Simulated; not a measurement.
# The cost of calculations on LiBeBSi

LiBeBSi has 4 atoms, and is taken here as neutral and with spin multiplicity 1. A run at the CCSD(T)/def2-TZVPP level (111 basis functions) took 28 s, on 1 thread of an Intel Xeon at 2.5 GHz (Skylake/Cascade Lake). Every run below took under a minute.

Neighbour distances include: B–Si 1.84 Å, Be–Si 2.15 Å, Be–B 1.70 Å, Li–B 2.12 Å. Single points, computed with an electronic-structure code. Hardware for each run: 1 thread of an Intel Xeon at 2.5 GHz (Skylake/Cascade Lake).
- PBE0 (def2-TZVPD, 119 functions; also forces): 9.0 s; energy −336.29188 hartree, HOMO–LUMO gap 3.11 eV, dipole 7.58 D
- CCSD(T) (def2-TZVPP, 111 functions; 6 frozen orbitals): 28 s; energy −335.93922 hartree, correlation energy −0.38093 hartree

No ratio is drawn from the two times, since the runs differ in settings.

Another geometry was used too. Neighbour distances include: B–Si 1.86 Å, Be–Si 2.17 Å, Be–B 1.75 Å, Li–B 1.99 Å. Single point, run with an electronic-structure code. Settings: def2-SVP (50 functions); no search from other starts. r²SCAN-D4 took 1.7 s on 1 thread of an Intel Xeon at 2.5 GHz (Skylake/Cascade Lake). Result: energy −336.28530 hartree.

The CCSD(T)/def2-TZVPP run was launched with `dft run input.yaml --threads 1 --pin off --max-ram 2610MiB --events-out events.jsonl --progress --plain --runs-dir runs`.

Each time is the wall time of a single run on a shared host, where other jobs can slow it. The program was a development build of December 2026, and later builds may differ in speed. Unless noted, its times include a search for a lower state from other starts. The results hold for the settings shown, and need not be converged.
